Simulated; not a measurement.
# Zn48O48F at 2 levels of theory: results, times and hardware

The system is a supercell of composition Zn48O48F with a charge of +1 per cell. A run at the HSE06 level (97 atoms, 1×1×1 shifted k mesh) finished in 69 s, on one NVIDIA GB300 GPU and 8 threads of an Arm Neoverse V2.

Cell: 97 atoms, edges of 9.690, 11.189 and 10.429 Å, angles of 90°, 11.66 Å³ per atom. Single point with forces, populations and analysis of states, computed with an electronic-structure code. Settings: plane waves to 420 eV with PAW; a 1×1×1 shifted k mesh; no spin polarisation; symmetry off. HSE06 took 69 s on one NVIDIA GB300 GPU and 8 threads of an Arm Neoverse V2. Result: gap 0.27 eV, largest force 0.103 eV/Å.

At one k point in this cell, the results of HSE06 may be off.

Starting cell: 97 atoms, edges of 9.690, 11.189 and 10.429 Å, angles of 90°, 11.66 Å³ per atom. Its atoms' positions may differ from those above. Relaxation of the atoms, computed with an electronic-structure code. Further output: populations. Settings: plane waves to 420 eV with PAW; a 1×1×1 shifted k mesh; no spin polarisation; symmetry off. PBEsol took 10 s on one NVIDIA GB300 GPU and 8 threads of an Arm Neoverse V2. Result: gap 0.06 eV.

The HSE06 run was launched with `dft run in.yaml --threads 8 --pin off --max-ram 118750MiB --runs-dir r --events-out ev --progress --plain --backend cuda --devices 0,`.

Each time is the wall time of a single run on a shared host, where other jobs can slow it. Other jobs may have used the GPU too. The program was a development build of December 2026, and later builds may differ in speed. Gaps lie between the cell's highest filled and lowest empty level on the k mesh. The results hold for the settings shown, and need not be converged.
